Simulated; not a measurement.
# BSnH3Cl: results and run times by method

BSnH3Cl has 6 atoms, and is taken here as neutral and with spin multiplicity 2. A run at the r²SCAN-D4/def2-SVP level (73 basis functions) took 7.5 s, on 1 thread of an AMD EPYC (Zen 3).

Neighbour distances: Sn–Cl 2.63 Å, B–Sn 2.18 Å, B–Cl 1.82 Å, B–H 1.17 Å. No bond of normal length joins BSnHCl, H and H, which come within 0.81 Å. Single points, computed with an electronic-structure code. Settings: unrestricted. Each one ran with 1 thread of an AMD EPYC (Zen 3).
- r²SCAN-D4 (def2-SVP, 73 functions; no search from other starts; core potential): 7.5 s; energy −700.96262 hartree
- HF (STO-3G, 44 functions): 3.9 s; energy −6443.89061 hartree

No cost ratio is given, since the runs differ in settings.

The r²SCAN-D4/def2-SVP run was launched with `dft run input.yaml --threads 1 --pin off --max-ram 2610MiB --events-out events.jsonl --progress --plain --runs-dir runs`.

Times are wall-clock times, each measured once on a host shared with other jobs, which makes it rough. The times of the program are those of a development build of December 2026. Unless noted, its times include a search for a lower state from other starts. Results belong to these settings; their convergence is not shown here.
